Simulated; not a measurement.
# C7H20InN at 3 levels of theory: results, times and hardware

C7H20InN has 29 atoms, and is taken here as neutral and with spin multiplicity 3, which need not be its ground state. A run at the PBE0-D4/def2-TZVP level (418 basis functions) took 8.5 s, on one NVIDIA H100 GPU and 2 threads of an AMD EPYC 7R13 (Zen 3). Every run below took under ten seconds.

Neighbour distances include: In–N 2.46 Å, In–C 2.20 to 2.21 Å, C–N 1.49 Å, C–C 1.53 to 1.54 Å. Single points, run with an electronic-structure code. Settings: def2-TZVP (418 functions); unrestricted; no search from other starts; density fitting; core potential. Hardware for each run: one NVIDIA H100 GPU and 2 threads of an AMD EPYC 7R13 (Zen 3).
- PBE-D4 (started from an earlier run): 4.9 s; energy −523.16849 hartree
- r²SCAN-D4 (started from an earlier run): 6.0 s; energy −523.48149 hartree
- PBE0-D4: 8.5 s; energy −523.21094 hartree

No ratio to PBE-D4 is drawn for r²SCAN-D4 or PBE0-D4, because of different settings or a start from an earlier run.

The PBE0-D4 run was launched with `dft run in.yaml --threads 2 --pin off --events-out ev --progress --plain --max-ram 22528MiB --backend cuda --devices 0, --max-vram 18GiB`.

Times are wall-clock times, each measured once on a shared host, where other jobs can slow it. Other jobs may have used the GPU too. The program was a development build of December 2026, and later builds may differ in speed. The results hold for the settings shown, and need not be converged.
